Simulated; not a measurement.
# The cost of calculations on C3H7BO2

C3H7BO2 has 13 atoms, and is taken here with a charge of +1 and with spin multiplicity 2. A run at the PBE-QIDH/def2-SVP level (119 basis functions) took 6.0 s, on 4 threads of an Intel Xeon 6975P-C (Granite Rapids).

Neighbour distances include: C–O 1.49 Å, B–O 1.47 Å, C–C 1.31 Å, B–C 1.83 Å. No bond of normal length joins CH4BO and C2H3O, which come within 1.78 Å. The geometry need not be a minimum. Single point with forces, run with an electronic-structure code. Settings: def2-TZVPD (291 functions); restricted open-shell. r²SCAN50 took 9.0 s on 4 threads of an Intel Xeon 6975P-C (Granite Rapids). Result: energy −292.92040 hartree.

Another geometry was used too. Neighbour distances include: C–O 1.12 to 1.51 Å, B–O 1.50 Å, C–C 1.22 Å, B–C 1.77 Å. No bond of normal length joins C3H6BO2 and H, which come within 1.35 Å. The geometry need not be a minimum. Single point with forces, run with an electronic-structure code. Settings: def2-SVP (119 functions); unrestricted. PBE-QIDH (6 frozen orbitals) took 6.0 s on 4 threads of an Intel Xeon 6975P-C (Granite Rapids). Result: energy −292.60964 hartree.

The PBE-QIDH/def2-SVP run was launched with `dft run in.yaml --threads 4 --pin off --events-out ev --progress --plain --max-ram 10444MiB`.

Each time is the wall time of a single run on a shared host, where other jobs can slow it. The times of the program are those of a development build of December 2026. Unless noted, its times include a search for a lower state from other starts. Results belong to these settings; their convergence is not shown here.
